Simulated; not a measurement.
# How long does r²SCAN take for GaAlGeH3F?

GaAlGeH3F has 7 atoms, and is taken here as neutral and with spin multiplicity 1. A run at the r²SCAN-D4/def2-SVP level (111 basis functions) finished in 1.2 s, on 2 threads of an Intel Xeon 6975P-C (Granite Rapids). Every run below took under ten seconds.

Neighbour distances include: Ga–Ge 2.70 Å, Al–Ge 2.52 Å, Al–F 1.81 Å, Ge–H 1.65 Å. Single points, run with an electronic-structure code. Each one ran with 2 threads of an Intel Xeon 6975P-C (Granite Rapids).

| Method | Basis | Energy (hartree) | HOMO–LUMO gap (eV) | Wall time | Notes |
| --- | --- | --- | --- | --- | --- |
| r²SCAN-D4 | def2-SVP (111 functions) | −4345.20687 | 1.08 | 1.2 s | no search from other starts |
| HF | STO-3G (53 functions) | −4291.31232 | – | 1.2 s |  |

No ratio is drawn from the two times, since the runs differ in settings.

The r²SCAN-D4/def2-SVP run was launched with `dft run input.yaml --threads 2 --pin off --max-ram 4350MiB --events-out events.jsonl --progress --plain --runs-dir runs`.

Each time is the wall time of a single run on a host shared with other jobs, which makes it rough. The program was a development build of December 2026, and later builds may differ in speed. Unless noted, its times include a search for a lower state from other starts. Results belong to these settings; their convergence is not shown here.
